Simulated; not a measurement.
# What PBE and HSE06 cost for MoP

The system is a crystal of composition MoP. A run at the HSE06 level (2 atoms, 8×8×8 k mesh) needed 28 s, on 2 threads of an Arm Neoverse V2. Every run below took under a minute.

Cell: 2 atoms, space group F-43m, edges of 3.821 Å, angles of 60°, 19.73 Å³ per atom. Single points with forces and stress, run with an electronic-structure code. Settings: no spin polarisation. Each run used 2 threads of an Arm Neoverse V2.
- PBE (plane waves to 420 eV with PAW; 12×12×12 mesh): 1.6 s; no gap, pressure 0.0 GPa
- r²SCAN (plane waves to 500 eV with PAW; 12×12×12 mesh; also populations and fields on a grid): 4.6 s; no gap, pressure −1.6 GPa
- HSE06 (plane waves to 420 eV with PAW; 8×8×8 mesh; also populations and fields on a grid): 28 s; no gap, pressure −4.3 GPa

No ratio to PBE is drawn for r²SCAN or HSE06, since the runs differ in settings.

The HSE06 run was launched with `dft run input.yaml --threads 2 --pin off --max-ram 2662MiB --backend cpu --events-out ev --progress --plain --runs-dir out`.

Each time is the wall time of a single run on a shared host, where other jobs can slow it. The program was a development build of December 2026, and later builds may differ in speed. Results belong to these settings; their convergence is not shown here.
